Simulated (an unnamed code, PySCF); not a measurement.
# C3H12GeN2 at 3 levels of theory: results, times and hardware

C3H12GeN2 (SMILES CNC[CH2][GeH2][NH2]) has 18 atoms, and is taken here as neutral and with spin multiplicity 1.

Neighbour distances include: Ge–N 1.82 Å, Ge–C 1.98 Å, C–N 1.45 Å, C–C 1.52 Å. Single points, run with the unnamed code. Each one ran with 4 threads of an Arm Neoverse V1.

| Method | Basis | Energy (hartree) | Wall time | Notes |
| --- | --- | --- | --- | --- |
| r²SCAN-D4 | def2-SVP (162 functions) | −2307.46314 | 2.3 s | no search from other starts |
| HF | STO-3G (55 functions) | −2278.46258 | 0.26 s |  |

No ratio is drawn from the two times, since the runs differ in settings.

Another geometry was used too. Neighbour distances include: Ge–N 1.81 Å, Ge–C 2.00 Å, C–N 1.45 to 1.46 Å, C–C 1.52 Å. NMR calculation with field gradients, computed with PySCF 2.14.0 (with in-house routines). Settings: pcSseg-1 (186 functions); density fitting; PBE0. Result: mean C shielding 149.3 ppm, mean H shielding 29.62 ppm, HOMO–LUMO gap 7.66 eV.

The r²SCAN-D4/def2-SVP run was launched with `dft run input.yaml --threads 4 --pin off --max-ram 7830MiB --events-out events.jsonl --progress --plain --runs-dir runs`.

Each time is the wall time of a single run on a shared host, where other jobs can slow it. The times of the unnamed code are those of a development build of December 2026. Unless noted, its times include a search for a lower state from other starts. The results hold for the settings shown, and need not be converged.
